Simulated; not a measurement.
What PBE and r²SCAN cost for Ti8O15Cl

The system is a supercell of composition Ti8O15Cl. A run at the r²SCAN level (24 atoms, 1×1×1 shifted k mesh) needed 9.8 s, on 8 threads of an Intel Xeon Platinum 8259CL (Cascade Lake).

Cell: 24 atoms, edges of 7.597, 7.597 and 5.545 Å, angles of 110°, 110° and 90°, 11.67 Å³ per atom. Single points with forces, run with an electronic-structure code. Settings: a 1×1×1 shifted k mesh; spin-polarised; total moment held. Hardware for each run: 8 threads of an Intel Xeon Platinum 8259CL (Cascade Lake).

Method  Basis                         Gap (eV)  Largest force (eV/Å)  Net moment (μB)  Wall time
LDA     PAW (an earlier set), 420 eV  0.16      –                     1.00             4.1 s
PBE     PAW (an earlier set), 550 eV  0.19      0.027                 1.00             5.0 s
r²SCAN  PAW (an earlier set), 500 eV  0.23      0.190                 1.00             9.8 s

No ratio to PBE is drawn for r²SCAN, since the runs differ in settings.

The r²SCAN run was launched with:
    dft run input.yaml --threads 8 --pin off --max-ram 19783MiB --backend cpu --events-out ev --progress --plain --runs-dir out

Each time is the wall time of a single run on a shared host, where other jobs can slow it. The times of the program are those of a development build of December 2026. With spin, its times can include a search for a lower state. Gaps lie between the cell's highest filled and lowest empty level on the k mesh. The 1×1×1 mesh is coarse, and a denser one would cost more. Some runs may not have reached the lowest state. The results hold for the settings shown, and need not be converged.
